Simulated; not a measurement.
# Timings for MgN2H7Cl: PBE, CCSD(T) and more

MgN2H7Cl has 11 atoms, and is taken here as neutral and with spin multiplicity 1. A run at the CCSD(T)/def2-TZVPP level (234 basis functions) finished in 1.9 min, on 4 threads of an Intel Xeon Platinum 8488C (Sapphire Rapids). Every run below took under five minutes.

Neighbour distances: Mg–Cl 2.22 Å, Mg–N 1.99 Å, Mg–H 1.87 Å, N–H 1.01 to 1.07 Å. No bond of normal length joins MgNH3Cl, NH3 and H, which come within 1.02 Å. The geometry comes from a search for a transition state. Single points, computed with an electronic-structure code. Hardware for each run: 4 threads of an Intel Xeon Platinum 8488C (Sapphire Rapids).

| Method | Basis | Energy (hartree) | Correlation energy (hartree) | HOMO–LUMO gap (eV) | Wall time | Notes |
| --- | --- | --- | --- | --- | --- | --- |
| BLYP-D4 | def2-TZVPP (234 functions) | −774.09713 | – | – | 2.2 s |  |
| PBE-D4 | def2-TZVPP (234 functions) | −773.67880 | – | – | 1.9 s |  |
| B97M-V | def2-TZVPP (234 functions) | −773.94615 | – | – | 6.5 s |  |
| r²SCAN-D4 | def2-TZVPP (234 functions) | −774.01127 | – | – | 2.8 s |  |
| HF | STO-3G (35 functions) | −763.28935 | – | – | 0.20 s |  |
| B3LYP-D4 | def2-TZVPP (234 functions) | −774.18595 | – | – | 2.5 s |  |
| PBE0-D4 | def2-TZVPP (234 functions) | −773.74138 | – | 6.76 | 3.0 s |  |
| ωB97M-V | def2-TZVPP (234 functions) | −774.02609 | – | – | 7.5 s |  |
| PBE-QIDH | def2-TZVPP (234 functions) | −773.60542 | – | – | 4.7 s | 8 frozen orbitals |
| MP2 | def2-QZVPP (457 functions) | −773.20956 | −0.98938 | – | 23 s | 8 frozen orbitals |
| RPA@PBE | def2-TZVPP (234 functions) | −773.59171 | −1.44149 | – | 5.5 s | 8 frozen orbitals |
| CCSD(T) | def2-TZVPP (234 functions) | −773.16166 | −0.96944 | – | 1.9 min | 8 frozen orbitals |

On like hardware and at like settings, PBE-QIDH/def2-TZVPP took about 2.5 times as long as PBE-D4/def2-TZVPP, RPA@PBE/def2-TZVPP about 2.9 times and CCSD(T)/def2-TZVPP about 58 times. No ratio to PBE-D4/def2-TZVPP is drawn for MP2/def2-QZVPP, since the runs differ in settings.

The CCSD(T)/def2-TZVPP run was launched with `dft run in.yaml --threads 4 --pin off --events-out ev --progress --plain --max-ram 9574MiB`.

Times are wall-clock times, each measured once on a host shared with other jobs, which makes it rough. The program was a development build of December 2026, and later builds may differ in speed. Unless noted, its times include a search for a lower state from other starts. The results hold for the settings shown, and need not be converged.
